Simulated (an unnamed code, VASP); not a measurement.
What PBEsol and HSE06 cost for ZrAl2

The system is a crystal of composition ZrAl2. A run at the HSE06 level (12 atoms, 6×6×2 k mesh) took 22 s in the unnamed code, on 8 threads of an Intel Xeon 6975P-C (Granite Rapids).

Cell: 12 atoms, space group P6_3/mmc, edges of 5.251, 5.251 and 8.706 Å, angles of 90°, 90° and 120°, 17.33 Å³ per atom. Single points with forces and stress, computed with the unnamed code. Settings: no spin polarisation.

Method  Basis                         k mesh   Gap (eV)  Pressure (GPa)  Largest force (eV/Å)  Wall time  Hardware
PBEsol  PAW (an earlier set), 420 eV  12×12×6  none      0.0             0.018                 4.1 s      8 threads, Intel Xeon Platinum 8488C (Sapphire Rapids)
r²SCAN  PAW (an earlier set), 500 eV  9×9×4    none      1.8             0.025                 3.8 s      8 threads, Intel Xeon Platinum 8488C (Sapphire Rapids)
HSE06   PAW (an earlier set), 420 eV  6×6×2    none      1.5             0.189                 22 s       8 threads, Intel Xeon 6975P-C (Granite Rapids)

No ratio to PBEsol is drawn for r²SCAN or HSE06, since the runs differ in hardware or settings.

Starting cell: 12 atoms, space group P6_3/mmc, edges of 5.276, 5.276 and 8.739 Å, angles of 90°, 90° and 120°, 17.55 Å³ per atom. Relaxations of cell and atoms, run with VASP 6.6.1. Settings: plane waves to 600 eV with PAW (Al, Zr_sv); a 9×9×4 k mesh; no spin polarisation. Each one ran with 4 MPI ranks on an AMD EPYC 9R45 (Zen 5).

Method  Relaxed volume (Å³/atom)  Gap (eV)
PBEsol  17.34                     none
r²SCAN  17.55                     none

The cell relaxes to 17.55 Å³ per atom with r²SCAN, against 17.34 with PBEsol.

The HSE06 run was launched with:
    dft run input.yaml --threads 8 --pin off --max-ram 22528MiB --backend cpu --events-out ev --progress --plain --runs-dir out

Times are wall-clock times, each measured once on a shared host, where other jobs can slow it. The times of the unnamed code are those of a development build of December 2026. Results belong to these settings; their convergence is not shown here.
